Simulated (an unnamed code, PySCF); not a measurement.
How long does CCSD(T) take for C4H8NP?

C4H8NP (SMILES CC1=C(C)P1N) has 14 atoms, and is taken here as neutral and with spin multiplicity 1. A run at the CCSD(T)/def2-SVP level (128 basis functions) needed 26 s in the unnamed code, on 2 threads of an Intel Xeon at 2.7 GHz.

Neighbour distances include: P–N 1.74 Å, C–P 1.84 Å, C–C 1.31 to 1.47 Å, N–H 1.02 Å. NMR calculations with field gradients, computed with PySCF 2.14.0 (with in-house routines). Settings: density fitting. Each one ran with 1 thread of an Arm Neoverse V2.

Method  Basis                     Mean C shielding (ppm)  Mean H shielding (ppm)  HOMO–LUMO gap (eV)  Notes
OPBE    cc-pVDZ (128 functions)   125.7                   29.79                   4.51                continuum solvent, chloroform; also a triplet excitation
PBE0    pcSseg-1 (149 functions)  108.5                   29.74                   6.67

Another geometry was used too. Neighbour distances include: P–N 1.74 Å, C–P 1.81 to 1.83 Å, C–C 1.33 to 1.48 Å, N–H 1.02 Å. Single points, computed with the unnamed code. Each one ran with 2 threads of an Intel Xeon at 2.7 GHz.

Method   Basis                       Energy (hartree)  Correlation energy (hartree)  Wall time  Notes
MP2      def2-TZVPP (309 functions)  −552.38765        −1.02528                      16 s       10 frozen orbitals
CCSD(T)  def2-SVP (128 functions)    −551.92266        −0.92279                      26 s       10 frozen orbitals

No ratio is drawn from the two times, since the runs differ in settings.

Neighbour distances include: P–N 1.74 Å, C–P 1.84 Å, C–C 1.31 to 1.47 Å, N–H 1.02 Å. Single point, computed with the unnamed code. Settings: def2-SVP (128 functions); no search from other starts. r²SCAN-D4 took 2.2 s on 2 threads of an Intel Xeon at 2.7 GHz. Result: energy −552.87717 hartree.

The CCSD(T)/def2-SVP run was launched with:
    dft run input.yaml --threads 2 --pin off --max-ram 4350MiB --events-out events.jsonl --progress --plain --runs-dir runs

Each time is the wall time of a single run on a shared host, where other jobs can slow it. The unnamed code was a development build of December 2026, and later builds may differ in speed. Unless noted, its times include a search for a lower state from other starts. The results hold for the settings shown, and need not be converged.
